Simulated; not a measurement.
What HF and r²SCAN cost for C2H3FGeLi2

C2H3FGeLi2 has 9 atoms, and is taken here as neutral and with spin multiplicity 1. A run at the r²SCAN-D4/def2-SVP level (107 basis functions) needed 2.8 s, on 2 threads of an Intel Xeon at 2.7 GHz. Every run below took under ten seconds.

Neighbour distances include: Ge–C 1.84 Å, Li–Ge 2.68 to 2.72 Å, C–C 1.32 Å, Li–F 1.69 to 1.94 Å. Single points, computed with an electronic-structure code. Each one ran with 2 threads of an Intel Xeon at 2.7 GHz.

Method     Basis                     Energy (hartree)  Wall time  Notes
r²SCAN-D4  def2-SVP (107 functions)  −2269.37003       2.8 s      no search from other starts
HF         STO-3G (46 functions)     −2240.99589       0.59 s

No cost ratio is given, since the runs differ in settings.

The r²SCAN-D4/def2-SVP run was launched with:
    dft run input.yaml --threads 2 --pin off --max-ram 4350MiB --events-out events.jsonl --progress --plain --runs-dir runs

Each time is the wall time of a single run on a host shared with other jobs, which makes it rough. The program was a development build of December 2026, and later builds may differ in speed. Unless noted, its times include a search for a lower state from other starts. Results belong to these settings; their convergence is not shown here.
